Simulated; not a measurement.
The cost of calculations on C2H3AlO

C2H3AlO (SMILES C=[C]1[O][AlH]1) has 7 atoms, and is taken here as neutral and with spin multiplicity 1. A run at the CCSD(T)/def2-TZVPP level (177 basis functions) finished in 24 s, on 2 threads of an Arm Neoverse V2. Every run below took under a minute.

Neighbour distances include: Al–O 1.73 Å, Al–C 1.85 Å, C–O 1.42 Å, C–C 1.32 Å. Single points, computed with an electronic-structure code. Each one ran with 2 threads of an Arm Neoverse V2.

Method     Basis                       Energy (hartree)  Correlation energy (hartree)  HOMO–LUMO gap (eV)  Dipole (D)  Wall time  Notes
LDA        def2-TZVPP (177 functions)  −393.37730        –                             3.04                –           0.80 s
revPBE-D4  def2-TZVPP (177 functions)  −395.60422        –                             3.09                –           1.4 s
B97M-V     def2-TZVPP (177 functions)  −395.60981        –                             3.36                –           6.0 s
r²SCAN-D4  def2-TZVPP (177 functions)  −395.57630        –                             3.56                2.99        3.3 s      also forces
HSE06-D4   def2-TZVPP (177 functions)  −395.38160        –                             4.15                –           2.0 s
LC-ωPBE    def2-TZVPP (177 functions)  −395.49242        –                             9.60                –           1.8 s
PBE0-D4    def2-TZVPP (177 functions)  −395.39548        –                             4.92                –           1.9 s
B2PLYP     def2-TZVPP (177 functions)  −395.45216        –                             –                   –           3.2 s      8 frozen orbitals
MP2        def2-QZVPP (331 functions)  −394.95547        −0.67084                      –                   –           9.5 s      8 frozen orbitals
RPA@PBE    def2-TZVPP (177 functions)  −395.23142        −1.01047                      –                   –           3.4 s      8 frozen orbitals
CCSD(T)    def2-TZVPP (177 functions)  −394.94508        −0.67477                      –                   –           24 s       8 frozen orbitals

With matching settings and hardware, B2PLYP/def2-TZVPP took about 2.2 times as long as revPBE-D4/def2-TZVPP, RPA@PBE/def2-TZVPP about 2.3 times and CCSD(T)/def2-TZVPP about 16 times. No ratio to revPBE-D4/def2-TZVPP is drawn for r²SCAN-D4/def2-TZVPP or MP2/def2-QZVPP, since the runs differ in settings.

The CCSD(T)/def2-TZVPP run was launched with:
    dft run in.yaml --threads 2 --pin off --events-out ev --progress --plain --max-ram 4352MiB

Each time is the wall time of a single run on a shared host, where other jobs can slow it. The program was a development build of December 2026, and later builds may differ in speed. Unless noted, its times include a search for a lower state from other starts. The results hold for the settings shown, and need not be converged.
